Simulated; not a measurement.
KSr3: results and run times by method

The system is a crystal of composition KSr3. A relaxation of cell and atoms at the r²SCAN level (8 atoms, 6×6×6 k mesh) needed 5.0 min, on 1 thread of an Arm Neoverse V2. Every run below took under ten minutes.

Starting cell: 8 atoms, space group Pm-3n, edges of 7.591 Å, angles of 90°, 54.68 Å³ per atom. Relaxations of cell and atoms, computed with an electronic-structure code. Settings: a 6×6×6 k mesh; no spin polarisation.

Method  Basis        Relaxed volume (Å³/atom)  Gap (eV)  Wall time  Hardware
PBE     PAW, 420 eV  58.36                     none      1.8 min    1 thread, Intel Xeon Platinum 8488C (Sapphire Rapids)
r²SCAN  PAW, 500 eV  60.11                     none      5.0 min    1 thread, Arm Neoverse V2

No cost ratio is given, since the runs differ in hardware and settings.

The r²SCAN run was launched with:
    dft run input.yaml --threads 1 --pin off --max-ram 2560MiB --backend cpu --events-out ev --progress --plain --runs-dir out

Times are wall-clock times, each measured once on a host shared with other jobs, which makes it rough. The times of the program are those of a development build of December 2026. Results belong to these settings; their convergence is not shown here.
